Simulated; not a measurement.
# Ga2AlH at 11 levels of theory: results, times and hardware

Ga2AlH has 4 atoms, and is taken here with a charge of +1 and with spin multiplicity 2. A run at the CCSDT(Q)/cc-pVTZ level (134 basis functions) needed 70 s, on one NVIDIA H100 GPU and 2 threads of an AMD EPYC 7R13 (Zen 3). Every run below took under five minutes.

Neighbour distances: Ga–Ga 2.84 Å, Ga–Al 2.46 to 2.56 Å, Ga–H 1.59 Å. Single points, run with an electronic-structure code.

| Method | Basis | Energy (hartree) | Correlation energy (hartree) | Wall time | Hardware | Notes |
| --- | --- | --- | --- | --- | --- | --- |
| PBE | cc-pVTZ (134 functions) | −4091.82030 | – | 17 s | 1 × NVIDIA H100 + 2 threads, AMD EPYC 7R13 (Zen 3) | unrestricted |
| r²SCAN | cc-pVTZ (134 functions) | −4092.47799 | – | 15 s | 1 × NVIDIA H100 + 2 threads, AMD EPYC 7R13 (Zen 3) | unrestricted; also forces |
| HF | cc-pVTZ (134 functions) | −4088.81701 | – | 33 s | 1 thread, AMD EPYC 7R13 (Zen 3) | unrestricted |
| B3LYP | cc-pVTZ (134 functions) | −4092.65606 | – | 13 s | 1 × NVIDIA H100 + 2 threads, AMD EPYC 7R13 (Zen 3) | unrestricted |
| BHLYP | cc-pVTZ (134 functions) | −4092.48290 | – | 9.5 s | 1 × NVIDIA H100 + 2 threads, AMD EPYC 7R13 (Zen 3) | unrestricted |
| ωB97M-V | cc-pVTZ (134 functions) | −4092.30831 | – | 20 s | 1 × NVIDIA H100 + 2 threads, AMD EPYC 7R13 (Zen 3) | unrestricted; also forces |
| B2PLYP | cc-pVTZ (134 functions) | −4091.58925 | – | 11 s | 1 × NVIDIA H100 + 2 threads, AMD EPYC 7R13 (Zen 3) | 33 frozen orbitals; unrestricted |
| RPA@PBE | cc-pVTZ (134 functions) | −4089.11797 | −0.35210 | 26 s | 1 × NVIDIA H100 + 2 threads, AMD EPYC 7R13 (Zen 3) | 33 frozen orbitals; unrestricted |
| SC-NEVPT2(9,9) | cc-pVDZ (77 functions) | −4088.81926 | – | 29 s | 1 thread, AMD EPYC 9R45 (Zen 5) | frozen core; restricted open-shell |
| CCSD(T) | cc-pVTZ (134 functions) | −4089.02478 | −0.21290 | 35 s | 1 × NVIDIA H100 + 2 threads, AMD EPYC 7R13 (Zen 3) | 33 frozen orbitals; restricted open-shell; also forces |
| CCSDT(Q) | cc-pVTZ (134 functions) | −4089.02763 | −0.21062 | 70 s | 1 × NVIDIA H100 + 2 threads, AMD EPYC 7R13 (Zen 3) | 33 frozen orbitals; unrestricted |

No ratio to PBE/cc-pVTZ is drawn for the higher levels, because of different hardware or settings or searches for a lower state. ⟨S²⟩ of the unrestricted determinant reaches 1.16, against 0.75 for a pure spin state. The T1 diagnostic reaches 0.095, so coupled cluster is less dependable here than usual.

The CCSDT(Q)/cc-pVTZ run was launched with `dft run in.yaml --threads 2 --pin off --events-out ev --progress --plain --max-ram 24576MiB --backend cuda --devices 0, --max-vram 18GiB`.

Each time is the wall time of a single run on a host shared with other jobs, which makes it rough. Other jobs may have used the GPU too. The times of the program are those of a development build of December 2026. Unless noted, its times include a search for a lower state from other starts. The results hold for the settings shown, and need not be converged.
